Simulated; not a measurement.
# Zn9H26Se9 at 2 levels of theory: results, times and hardware

Zn9H26Se9 has 44 atoms, and is taken here as neutral and with spin multiplicity 3, which need not be its ground state. A run at the PBE0-D4/def2-TZVP level (1020 basis functions) finished in 60 s, on one NVIDIA H100 GPU and 11 threads of an AMD EPYC 7R13 (Zen 3). Every run below took under five minutes.

Neighbour distances: Zn–Se 2.39 to 2.73 Å, Zn–Zn 2.65 Å, Se–H 1.48 to 1.51 Å, Zn–H 1.56 to 1.85 Å. No bond of normal length joins its 5 pieces, which come within 0.79 Å. Single points, run with an electronic-structure code. Settings: def2-TZVP (1020 functions); unrestricted; no search from other starts; density fitting. Hardware for each run: one NVIDIA H100 GPU and 11 threads of an AMD EPYC 7R13 (Zen 3).

| Method | Energy (hartree) | Wall time | Notes |
| --- | --- | --- | --- |
| PBE-D4 | −37638.60994 | 18 s | started from an earlier run |
| PBE0-D4 | −37639.46306 | 60 s |  |

No ratio is drawn from the two times, since the runs differ in settings.

The PBE0-D4 run was launched with `dft run in.yaml --threads 11 --pin off --events-out ev --progress --plain --max-ram 166912MiB --backend cuda --devices 0, --max-vram 75GiB`.

Each time is the wall time of a single run on a shared host, where other jobs can slow it. The program was a development build of December 2026, and later builds may differ in speed. The results hold for the settings shown, and need not be converged.
